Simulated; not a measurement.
# Timings for C4H3ClOSe: r²SCAN, CCSD(T) and more

C4H3ClOSe (SMILES Oc1cc[se]c1Cl) has 10 atoms, and is taken here as neutral and with spin multiplicity 1. A run at the CCSD(T)/def2-SVP level (135 basis functions) took 36 s, on 2 threads of an Intel Xeon at 2.7 GHz.

Neighbour distances include: C–Se 1.87 to 1.89 Å, C–Cl 1.72 Å, C–O 1.36 Å, C–C 1.37 to 1.44 Å. Single points, run with an electronic-structure code. Hardware for each run: 2 threads of an Intel Xeon at 2.7 GHz.

| Method | Basis | Energy (hartree) | Correlation energy (hartree) | Wall time | Notes |
| --- | --- | --- | --- | --- | --- |
| MP2 | def2-TZVPP (287 functions) | −3088.80822 | −1.33077 | 16 s | 19 frozen orbitals |
| CCSD(T) | def2-SVP (135 functions) | −3087.89973 | −1.14565 | 36 s | 19 frozen orbitals |

No ratio is drawn from the two times, since the runs differ in settings.

Another geometry was used too. Neighbour distances include: C–Se 1.86 to 1.87 Å, C–Cl 1.71 Å, C–O 1.36 Å, C–C 1.36 to 1.42 Å. Single point, computed with an electronic-structure code. Settings: def2-SVP (135 functions); no search from other starts. r²SCAN-D4 took 2.5 s on 2 threads of an Intel Xeon at 2.7 GHz. Result: energy −3090.41118 hartree, HOMO–LUMO gap 3.91 eV.

The CCSD(T)/def2-SVP run was launched with `dft run input.yaml --threads 2 --pin off --max-ram 5220MiB --events-out events.jsonl --progress --plain --runs-dir runs`.

Times are wall-clock times, each measured once on a host shared with other jobs, which makes it rough. The times of the program are those of a development build of December 2026. Unless noted, its times include a search for a lower state from other starts. Results belong to these settings; their convergence is not shown here.
